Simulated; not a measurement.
# The cost of calculations on C10H14O4

C10H14O4 (SMILES C=C(C)C(=O)OC1(C)CCOC(=O)C1) has 28 atoms, and is taken here as neutral and with spin multiplicity 1. A run at the CCSD(T)/def2-TZVPP level (630 basis functions) needed 2.9 min, on one NVIDIA H100 GPU and 11 threads of an AMD EPYC 7R13 (Zen 3). Every run below took under five minutes.

Neighbour distances: C–O 1.20 to 1.45 Å, C–C 1.33 to 1.54 Å, C–H 1.08 to 1.10 Å. Single points, run with an electronic-structure code. Each run used one NVIDIA H100 GPU and 11 threads of an AMD EPYC 7R13 (Zen 3).

| Method | Basis | Energy (hartree) | Correlation energy (hartree) | HOMO–LUMO gap (eV) | Dipole (D) | Wall time | Notes |
| --- | --- | --- | --- | --- | --- | --- | --- |
| LDA | def2-TZVPP (630 functions) | −684.95043 | – | 3.88 | – | 2.2 s |  |
| BLYP-D4 | def2-TZVPP (630 functions) | −690.49725 | – | 3.98 | – | 2.4 s |  |
| B97M-V | def2-TZVPP (630 functions) | −690.60660 | – | 4.64 | – | 3.1 s |  |
| r²SCAN-D4 | def2-TZVPP (630 functions) | −690.30844 | – | 4.41 | 4.92 | 3.0 s | also forces |
| HSE06-D4 | def2-TZVPP (630 functions) | −689.87198 | – | 5.73 | – | 2.5 s |  |
| PBE0-D4 | def2-TZVPP (630 functions) | −689.90984 | – | 6.52 | – | 2.3 s |  |
| ωB97X-V | def2-TZVPP (630 functions) | −690.47497 | – | 11.08 | – | 3.2 s |  |
| PBE-QIDH | def2-TZVPP (630 functions) | −689.78446 | – | – | – | 3.8 s | 14 frozen orbitals |
| MP2 | def2-QZVPP (1218 functions) | −689.33668 | −2.74354 | – | – | 8.0 s | 14 frozen orbitals |
| RPA@PBE | def2-TZVPP (630 functions) | −690.46169 | −4.05827 | – | – | 4.6 s | 14 frozen orbitals |
| CCSD(T) | def2-TZVPP (630 functions) | −689.31035 | −2.74717 | – | – | 2.9 min | 14 frozen orbitals |

No ratio to LDA/def2-TZVPP is drawn for the higher levels, because of different settings or a GPU on a shared host.

The CCSD(T)/def2-TZVPP run was launched with `dft run in.yaml --threads 11 --pin off --events-out ev --progress --plain --max-ram 166912MiB --backend cuda --devices 0, --max-vram 75GiB`.

Each time is the wall time of a single run on a shared host, where other jobs can slow it. The program was a development build of December 2026, and later builds may differ in speed. Unless noted, its times include a search for a lower state from other starts. Results belong to these settings; their convergence is not shown here.
